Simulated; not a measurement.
# InSiH4O2F at 2 levels of theory: results, times and hardware

InSiH4O2F (SMILES O[SiH](O)[InH][F]) has 9 atoms, and is taken here as neutral and with spin multiplicity 3, which need not be its ground state. A run at the PBE0-DH/def2-mTZVP level (137 basis functions) needed 11 s, on 4 threads of an Arm Neoverse V2. Every run below took under a minute.

Neighbour distances include: In–Si 2.56 Å, In–F 2.02 Å, Si–O 1.63 to 1.64 Å, In–H 1.71 Å. Single point with forces, run with an electronic-structure code. Settings: def2-mTZVP (137 functions); unrestricted; core potential. PBE0-DH (12 frozen orbitals) took 11 s on 4 threads of an Arm Neoverse V2. Result: energy −731.87638 hartree.

Another geometry was used too. Neighbour distances include: In–Si 2.14 Å, In–F 2.13 Å, Si–O 1.75 to 1.97 Å, In–H 1.62 Å. No bond of normal length joins InSiH3O2F and H, which come within 1.79 Å. The geometry need not be a minimum. Single point, run with an electronic-structure code. Settings: def2-mTZVP (137 functions); unrestricted; core potential. B2GP-PLYP (12 frozen orbitals) took 36 s on 4 threads of an Arm Neoverse V2. Result: energy −731.39415 hartree.

The PBE0-DH run was launched with `dft run in.yaml --threads 4 --pin off --events-out ev --progress --plain --max-ram 10444MiB`.

Each time is the wall time of a single run on a host shared with other jobs, which makes it rough. The program was a development build of December 2026, and later builds may differ in speed. Unless noted, its times include a search for a lower state from other starts. Results belong to these settings; their convergence is not shown here.
